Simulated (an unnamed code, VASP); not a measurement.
# Cs8Sn8I23: PBEsol and HSE06

The system is a supercell of composition Cs8Sn8I23 with a charge of +1 per cell. A run at the HSE06 level (39 atoms, 1×1×1 shifted k mesh) finished in 26 s in the unnamed code, on one NVIDIA GB200 GPU and 8 threads of an Arm Neoverse V2.

Cell: 39 atoms, edges of 12.314 Å, angles of 90°, 47.88 Å³ per atom. Single point with forces, populations and analysis of states, run with the unnamed code. Settings: plane waves to 420 eV with PAW; a 1×1×1 shifted k mesh; no spin polarisation; symmetry off. HSE06 took 26 s on one NVIDIA GB200 GPU and 8 threads of an Arm Neoverse V2. Result: gap 2.08 eV, largest force 0.068 eV/Å.

The cell is the same as above. Single point with forces, stress and fields on a grid, computed with VASP 6.6.1. Settings: plane waves to 400 eV with PAW (Cs_sv, I, Sn_d); a 1×1×1 shifted k mesh; no spin polarisation; symmetry off. PBEsol result: largest force 0.025 eV/Å.

The HSE06 run was launched with `dft run in.yaml --threads 8 --pin off --max-ram 118750MiB --runs-dir r --events-out ev --progress --plain --backend cuda --devices 0, --max-vram 170GiB`.

Each time is the wall time of a single run on a host shared with other jobs, which makes it rough. Other jobs may have used the GPU too. The unnamed code was a development build of December 2026, and later builds may differ in speed. Gaps lie between the cell's highest filled and lowest empty level on the k mesh. The results hold for the settings shown, and need not be converged.
